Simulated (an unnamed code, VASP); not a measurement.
What PBE and HSE06 cost for MnAl2O4

The system is a crystal of composition MnAl2O4. A run at the HSE06 level (14 atoms, 3×3×3 k mesh) needed 46 min in VASP, on one NVIDIA H100 GPU and 1 MPI rank on an AMD EPYC 7R13 (Zen 3).

Cell: 14 atoms, space group Fd-3m, edges of 5.789 Å, angles of 60°, 9.80 Å³ per atom. Single points with forces, stress, populations and field gradients, computed with VASP 6.6.1. Settings: plane waves to 520 eV with PAW (Al, Mn_pv, O); spin-polarised.

Method  k mesh  Gap (eV)  Pressure (GPa)  Largest force (eV/Å)  Net moment (μB)  Wall time  Hardware                                             Notes
PBE     5×5×5   1.78      6.2             0.255                 10.00            5.0 min    1 MPI rank, Intel Xeon Platinum 8375C (Ice Lake)
HSE06   3×3×3   4.01      1.1             0.034                 10.00            46 min     1 × NVIDIA H100 + 1 MPI rank, AMD EPYC 7R13 (Zen 3)  PRECFOCK = Fast

No cost ratio is given, since the runs differ in hardware and settings. The time of HSE06 includes a first step with PBE, which took 63 s.

Starting cell: 14 atoms, space group Fd-3m, edges of 5.795 Å, angles of 60°, 9.83 Å³ per atom. Relaxation of cell and atoms, run with the unnamed code. Further output: populations. Settings: plane waves to 500 eV with PAW; a 4×4×4 k mesh; spin-polarised; started from an earlier run. r²SCAN result: relaxed volume 9.81 Å³/atom, gap 3.21 eV.

Each step of the HSE06 run was launched with:
    mpirun -np 1 vasp_std > vasp.out

Each time is the wall time of a single run on a shared host, where other jobs can slow it. Other jobs may have used the GPU too. The unnamed code was a development build of December 2026. Gaps are read on the k mesh, which can miss the band edges. The results hold for the settings shown, and need not be converged.
